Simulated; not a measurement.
# What PBE and CCSD(T) cost for C3H10N2

C3H10N2 (SMILES CNCNC) has 15 atoms, and is taken here as neutral and with spin multiplicity 1. A run at the CCSD(T)/def2-TZVPP level (295 basis functions) took 6.6 min, on 4 threads of an Intel Xeon Platinum 8488C (Sapphire Rapids).

Neighbour distances: C–N 1.43 to 1.46 Å, N–H 1.01 Å, C–H 1.09 to 1.10 Å. Single points, run with an electronic-structure code. Each run used 4 threads of an Intel Xeon Platinum 8488C (Sapphire Rapids).

| Method | Basis | Energy (hartree) | Correlation energy (hartree) | HOMO–LUMO gap (eV) | Dipole (D) | Wall time | Notes |
| --- | --- | --- | --- | --- | --- | --- | --- |
| PBE-D4 | def2-TZVPP (295 functions) | −229.61305 | – | 5.18 | 1.25 | 2.1 s | also forces |
| r²SCAN-D4 | def2-TZVPP (295 functions) | −229.77037 | – | 6.19 | 1.27 | 3.2 s | also forces |
| B3LYP-D4 | def2-TZVPP (295 functions) | −229.93428 | – | 6.86 | 1.28 | 3.9 s | also forces |
| PBE0-D4 | def2-TZVPP (295 functions) | −229.64147 | – | 7.42 | – | 2.3 s |  |
| ωB97X-V | def2-TZVPP (295 functions) | −229.84154 | – | 11.72 | – | 5.5 s |  |
| B2PLYP | def2-TZVPP (295 functions) | −229.70351 | – | – | – | 4.8 s | 5 frozen orbitals |
| MP2 | def2-QZVPP (585 functions) | −229.41969 | −1.02008 | – | – | 25 s | 5 frozen orbitals |
| CCSD(T) | def2-TZVPP (295 functions) | −229.43263 | −1.04432 | – | – | 6.6 min | 5 frozen orbitals |

With matching settings and hardware, r²SCAN-D4/def2-TZVPP took about 1.5 times as long as PBE-D4/def2-TZVPP, and B3LYP-D4/def2-TZVPP about 1.8 times. No ratio to PBE-D4/def2-TZVPP is drawn for the other higher levels, since the runs differ in settings.

The CCSD(T)/def2-TZVPP run was launched with `dft run in.yaml --threads 4 --pin off --events-out ev --progress --plain --max-ram 10444MiB`.

Times are wall-clock times, each measured once on a shared host, where other jobs can slow it. The times of the program are those of a development build of December 2026. Unless noted, its times include a search for a lower state from other starts. Results belong to these settings; their convergence is not shown here.
